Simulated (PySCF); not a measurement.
# C2H3F2NRa at 4 levels of theory: results, times and hardware

C2H3F2NRa has 9 atoms, and is taken here as neutral and with spin multiplicity 1. A run at the B3LYP level (125 basis functions) needed 5.4 s in PySCF, on 2 threads of an Intel Xeon 6975P-C (Granite Rapids), building on an earlier run. Every run below took under ten seconds.

Neighbour distances include: Ra–F 2.31 to 2.32 Å, Ra–N 2.98 Å, C–N 1.16 Å, C–C 1.45 Å. Single points with forces, computed with PySCF 2.14.0. Settings: Ra CRENBL with ECP78, F def2-SVP, N def2-SVP, C def2-SVP, H def2-SVP (125 functions); density fitting; started from an earlier run. Each run used 2 threads of an Intel Xeon 6975P-C (Granite Rapids).
- BP86: 5.8 s; energy −356.45763 hartree, HOMO–LUMO gap 3.58 eV, dipole 9.78 D
- M06-L: 8.8 s; energy −356.36000 hartree, HOMO–LUMO gap 4.02 eV, dipole 10.16 D
- B3LYP: 5.4 s; energy −356.41965 hartree, HOMO–LUMO gap 5.44 eV, dipole 10.16 D
- ωB97X: 6.7 s; energy −356.32672 hartree, HOMO–LUMO gap 9.78 eV, dipole 10.44 D

No ratio to BP86 is drawn for M06-L, B3LYP or ωB97X, because of a start from an earlier run.

The B3LYP run was launched with `OMP_NUM_THREADS=2 python run.py`.

Each time is the wall time of a single run on a host shared with other jobs, which makes it rough. The results hold for the settings shown, and need not be converged.
